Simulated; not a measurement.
# Si24BiO47 at 2 levels of theory: results, times and hardware

The system is a supercell of composition Si24BiO47. A run at the HSE06 level (72 atoms, 1×1×1 shifted k mesh) needed 40 s, on one NVIDIA GB300 GPU and 8 threads of an Arm Neoverse V2. Every run below took under a minute.

Cell: 72 atoms, edges of 9.902, 9.902 and 10.886 Å, angles of 90°, 90° and 120°, 12.84 Å³ per atom. Single points with forces, populations and analysis of states, run with an electronic-structure code. Settings: a 1×1×1 shifted k mesh; spin-polarised; symmetry off. Hardware for each run: one NVIDIA GB300 GPU and 8 threads of an Arm Neoverse V2.

| Method | Basis | Gap (eV) | Largest force (eV/Å) | Net moment (μB) | Wall time |
| --- | --- | --- | --- | --- | --- |
| r²SCAN | PAW, 500 eV | 1.42 | 0.349 | 1.00 | 9.0 s |
| HSE06 | PAW, 420 eV | 1.95 | 0.413 | 1.00 | 40 s |

No cost ratio is given, since the runs differ in settings.

Starting cell: 72 atoms, edges of 9.902, 9.902 and 10.886 Å, angles of 90°, 90° and 120°, 12.84 Å³ per atom. Its atoms' positions may differ from those above. Relaxation of the atoms, computed with an electronic-structure code. Further output: populations and analysis of states. Settings: plane waves to 420 eV with PAW; a 1×1×1 shifted k mesh; spin-polarised; symmetry off. HSE06 took 56 s on one NVIDIA GB200 GPU and 8 threads of an Arm Neoverse V2. Result: gap 2.00 eV, net moment 1.00 μB.

The HSE06 (single point) run was launched with `dft run in.yaml --threads 8 --pin off --max-ram 118750MiB --runs-dir r --events-out ev --progress --plain --backend cuda --devices 0,`.

Times are wall-clock times, each measured once on a host shared with other jobs, which makes it rough. Other jobs may have used the GPU too. The times of the program are those of a development build of December 2026. With spin, its times can include a search for a lower state. Gaps lie between the cell's highest filled and lowest empty level on the k mesh. The 1×1×1 mesh is coarse, and a denser one would cost more. The results hold for the settings shown, and need not be converged.
